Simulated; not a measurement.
# What r²SCAN and PBE0 cost for ZnSiNH4O

ZnSiNH4O (SMILES [NH2+]=[SiH][O][ZnH]) has 8 atoms, and is taken here with a charge of +1 and with spin multiplicity 3, which need not be its ground state. A run at the PBE0/def2-TZVPD level (207 basis functions) took 12 s, on 2 threads of an Intel Xeon 6975P-C (Granite Rapids). Every run below took under a minute.

Neighbour distances include: Zn–O 1.84 Å, Si–O 1.56 Å, Si–N 1.65 Å, Zn–H 1.51 Å. Single point, run with an electronic-structure code. Settings: def2-TZVPD (207 functions); unrestricted. PBE0 took 12 s on 2 threads of an Intel Xeon 6975P-C (Granite Rapids). Result: energy −2200.44819 hartree.

Another geometry was used too. Neighbour distances include: Zn–O 1.84 Å, Si–O 1.55 Å, Si–N 1.68 Å, Zn–H 1.45 Å. Single point, computed with an electronic-structure code. Settings: def2-SVP (97 functions); unrestricted; no search from other starts. r²SCAN-D4 took 2.2 s on 2 threads of an Intel Xeon 6975P-C (Granite Rapids). Result: energy −2200.34151 hartree.

The PBE0/def2-TZVPD run was launched with `dft run input.yaml --threads 2 --pin off --max-ram 4350MiB --events-out events.jsonl --progress --plain --runs-dir runs`.

Times are wall-clock times, each measured once on a host shared with other jobs, which makes it rough. The times of the program are those of a development build of December 2026. Unless noted, its times include a search for a lower state from other starts. Results belong to these settings; their convergence is not shown here.
